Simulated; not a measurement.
In6P7H20 at 3 levels of theory: results, times and hardware

In6P7H20 has 33 atoms, and is taken here with a charge of +2 and with spin multiplicity 2. A run at the PBE0-D4/def2-TZVP level (679 basis functions) took 29 s, on one NVIDIA H100 GPU and 2 threads of an AMD EPYC 7R13 (Zen 3). Every run below took under a minute.

Neighbour distances: In–P 2.54 to 2.69 Å, In–H 1.72 to 1.74 Å, P–H 1.43 Å. Single points, computed with an electronic-structure code. Settings: def2-TZVP (679 functions); unrestricted; no search from other starts; density fitting; core potential. Each run used one NVIDIA H100 GPU and 2 threads of an AMD EPYC 7R13 (Zen 3).

Method   Energy (hartree)  Wall time  Notes
PBE-D4   −3540.89493       23 s       started from an earlier run
PBE0-D4  −3541.10408       29 s
ωB97M-V  −3541.42469       43 s       started from an earlier run

No ratio to PBE-D4 is drawn for PBE0-D4 or ωB97M-V, because of different settings or a start from an earlier run. A busy host probably lengthened the runs of PBE-D4 and PBE0-D4.

The PBE0-D4 run was launched with:
    dft run in.yaml --threads 2 --pin off --events-out ev --progress --plain --max-ram 32768MiB --backend cuda --devices 0, --max-vram 18GiB

Each time is the wall time of a single run on a shared host, where other jobs can slow it. Other jobs may have used the GPU too. The times of the program are those of a development build of December 2026. The results hold for the settings shown, and need not be converged.
